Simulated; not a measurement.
How long does r²SCAN take for ZrTi3O8?

The system is a crystal of composition ZrTi3O8. A relaxation of cell and atoms at the r²SCAN level (12 atoms, 6×6×6 k mesh) finished in 2.3 min, on 2 threads of an Arm Neoverse V2. Every run below took under five minutes.

Starting cell: 12 atoms, space group Immm, edges of 5.562 Å, angles of 107.3°, 107.3° and 114°, 10.99 Å³ per atom. Relaxation of cell and atoms, computed with an electronic-structure code. Further output: fields on a grid. Settings: plane waves to 500 eV with PAW; a 6×6×6 k mesh; no spin polarisation. r²SCAN took 2.3 min on 2 threads of an Arm Neoverse V2. Result: relaxed volume 11.00 Å³/atom, gap 2.36 eV.

Starting cell: 12 atoms, space group Immm, edges of 5.603 Å, angles of 107.1°, 107.1° and 114.3°, 11.23 Å³ per atom. Relaxation of cell and atoms, run with an electronic-structure code. Settings: plane waves to 420 eV with PAW; a 6×6×6 k mesh; no spin polarisation. PBE took 2.2 min on 2 threads of an Intel Xeon at 2.7 GHz. Result: relaxed volume 11.25 Å³/atom, gap 1.98 eV.

The r²SCAN run was launched with:
    dft run input.yaml --threads 2 --pin off --max-ram 5120MiB --backend cpu --events-out ev --progress --plain --runs-dir out

Each time is the wall time of a single run on a host shared with other jobs, which makes it rough. The program was a development build of December 2026, and later builds may differ in speed. Gaps are read on the k mesh, which can miss the band edges. Results belong to these settings; their convergence is not shown here.
